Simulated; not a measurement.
# Rh4: results and run times by method

Rh4 has 4 atoms, and is taken here as neutral and with spin multiplicity 1. A run at the CCSD(T)/def2-SVP level (124 basis functions) needed 2.5 min, on 4 threads of an Arm Neoverse V1, building on an earlier run. Every run below took under five minutes.

Neighbour distances: Rh–Rh 2.43 Å. Single points, run with an electronic-structure code. Settings: no search from other starts; core potential; started from an earlier run. Each run used 4 threads of an Arm Neoverse V1.

| Method | Basis | Energy (hartree) | Correlation energy (hartree) | HOMO–LUMO gap (eV) | Wall time | Notes |
| --- | --- | --- | --- | --- | --- | --- |
| LDA | def2-TZVP (160 functions) | −441.55626 | – | 0.52 | 1.3 s |  |
| PBE-D4 | def2-TZVP (160 functions) | −442.39139 | – | 0.63 | 2.9 s | also forces |
| B97M-V | def2-TZVP (160 functions) | −442.20022 | – | 1.27 | 11 s |  |
| r²SCAN-D4 | def2-TZVP (160 functions) | −442.41620 | – | 0.96 | 5.5 s |  |
| HF | def2-TZVP (160 functions) | −438.63465 | – | 7.39 | 8.5 s |  |
| BHLYP-D4 | def2-TZVP (160 functions) | −441.64658 | – | 5.50 | 4.9 s |  |
| PBE0-D4 | def2-TZVP (160 functions) | −442.15734 | – | 3.08 | 3.4 s |  |
| PBE-QIDH | def2-TZVP (160 functions) | −441.71593 | – | – | 8.5 s | no frozen orbitals |
| MP2 | def2-TZVP (160 functions) | −440.82472 | −2.19007 | – | 29 s | no frozen orbitals |
| RPA@PBE | def2-TZVP (160 functions) | −441.34622 | −2.82948 | – | 6.5 s | no frozen orbitals |
| CCSD(T) | def2-SVP (124 functions) | −440.25765 | −1.73503 | – | 2.5 min | no frozen orbitals |

No ratio to PBE-D4/def2-TZVP is drawn for the higher levels, since the runs differ in settings. The T1 diagnostic reaches 0.090, so coupled cluster is less dependable here than usual.

The CCSD(T)/def2-SVP run was launched with `dft run in.yaml --threads 4 --pin off --events-out ev --progress --plain --max-ram 3916MiB`.

Times are wall-clock times, each measured once on a host shared with other jobs, which makes it rough. The times of the program are those of a development build of December 2026. The results hold for the settings shown, and need not be converged.
